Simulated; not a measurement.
# How long does PBE0 take for C6H4?

C6H4 has 10 atoms, and is taken here with a charge of +1 and with spin multiplicity 2. A run at the PBE0-D4/def2-TZVP level (210 basis functions) needed 8.5 s, on 4 threads of an Arm Neoverse N1.

Neighbour distances: C–C 1.35 to 1.57 Å, C–H 1.09 to 1.10 Å. Single points, computed with an electronic-structure code. Settings: def2-TZVP (210 functions); unrestricted; no search from other starts. Each one ran with 4 threads of an Arm Neoverse N1.

| Method | Energy (hartree) | Wall time | Notes |
| --- | --- | --- | --- |
| PBE-D4 | −230.37077 | 5.0 s | started from an earlier run |
| r²SCAN-D4 | −230.52662 | 12 s | started from an earlier run |
| PBE0-D4 | −230.38531 | 8.5 s |  |

No ratio to PBE-D4 is drawn for r²SCAN-D4 or PBE0-D4, because of different settings or a start from an earlier run.

The PBE0-D4 run was launched with `dft run in.yaml --threads 4 --pin off --events-out ev --progress --plain --max-ram 8704MiB`.

Each time is the wall time of a single run on a shared host, where other jobs can slow it. The program was a development build of December 2026, and later builds may differ in speed. The results hold for the settings shown, and need not be converged.
